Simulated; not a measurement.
What LDA and CCSD(T) cost for GeSiH4OCl2

GeSiH4OCl2 (SMILES [OH][Ge]([SiH3])([Cl])[Cl]) has 9 atoms, and is taken here as neutral and with spin multiplicity 1. A run at the CCSD(T)/def2-TZVPP level (261 basis functions) finished in 5.1 min, on 4 threads of an Arm Neoverse V1. Every run below took under ten minutes.

Neighbour distances include: Ge–Cl 2.15 Å, Ge–Si 2.38 Å, Ge–O 1.76 Å, Si–H 1.48 Å. Single points, computed with an electronic-structure code. Hardware for each run: 4 threads of an Arm Neoverse V1.

Method      Basis                       Energy (hartree)  Correlation energy (hartree)  HOMO–LUMO gap (eV)  Dipole (D)  Wall time  Notes
LDA         def2-TZVPP (261 functions)  −3356.87216       –                             5.41                –           1.8 s
BLYP-D4     def2-TZVPP (261 functions)  −3364.77153       –                             5.49                –           2.8 s
B97M-V      def2-TZVPP (261 functions)  −3364.00104       –                             6.28                –           12 s
r²SCAN-D4   def2-TZVPP (261 functions)  −3364.59561       –                             6.17                1.62        7.0 s      also forces
HSE06-D4    def2-TZVPP (261 functions)  −3363.94022       –                             6.97                –           6.0 s
PBE0-D4     def2-TZVPP (261 functions)  −3363.96538       –                             7.73                –           5.5 s
r²SCANh-D4  def2-TZVPP (261 functions)  −3364.57868       –                             6.94                –           9.0 s
B2PLYP      def2-TZVPP (261 functions)  −3363.92656       –                             –                   –           8.0 s      25 frozen orbitals
MP2         def2-QZVPP (476 functions)  −3362.09752       −1.32268                      –                   –           29 s       25 frozen orbitals
RPA@PBE     def2-TZVPP (261 functions)  −3362.22020       −1.60948                      –                   –           6.5 s      25 frozen orbitals
CCSD(T)     def2-TZVPP (261 functions)  −3361.77749       −1.08247                      –                   –           5.1 min    25 frozen orbitals

At the same numerical settings on the same kind of machine, B2PLYP/def2-TZVPP took about 4.6 times as long as LDA/def2-TZVPP, RPA@PBE/def2-TZVPP about 3.7 times and CCSD(T)/def2-TZVPP about 170 times. No ratio to LDA/def2-TZVPP is drawn for r²SCAN-D4/def2-TZVPP or MP2/def2-QZVPP, since the runs differ in settings.

The CCSD(T)/def2-TZVPP run was launched with:
    dft run in.yaml --threads 4 --pin off --events-out ev --progress --plain --max-ram 10444MiB

Each time is the wall time of a single run on a host shared with other jobs, which makes it rough. The times of the program are those of a development build of December 2026. Unless noted, its times include a search for a lower state from other starts. The results hold for the settings shown, and need not be converged.
